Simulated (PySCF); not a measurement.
# The cost of calculations on C10H20Si2

C10H20Si2 (SMILES C=CCC1CCCC1[SiH2]C=C[SiH3]) has 32 atoms, and is taken here as neutral and with spin multiplicity 1. An NMR calculation at the PBE0/pcSseg-1 level (318 basis functions) needed 54 s in PySCF, on 2 threads of an AMD EPYC 9R45 (Zen 5). Every run below took under a minute.

Neighbour distances: Si–C 1.88 to 1.89 Å, C–C 1.33 to 1.55 Å, Si–H 1.49 to 1.50 Å, C–H 1.09 to 1.11 Å. NMR calculations, run with PySCF 2.14.0 (with in-house routines). Settings: pcSseg-1 (318 functions); density fitting. Each one ran with 2 threads of an AMD EPYC 9R45 (Zen 5).

| Method | Mean C shielding (ppm) | Mean H shielding (ppm) | HOMO–LUMO gap (eV) | Wall time | Notes |
| --- | --- | --- | --- | --- | --- |
| PBE | 99.2 | 27.75 | 4.25 | 47 s |  |
| PBE0 | 104.3 | 27.90 | 6.31 | 54 s | also field gradients and fields on a grid |

No cost ratio is given, since the runs differ in settings.

Each time is the wall time of a single run on a host shared with other jobs, which makes it rough. The results hold for the settings shown, and need not be converged.
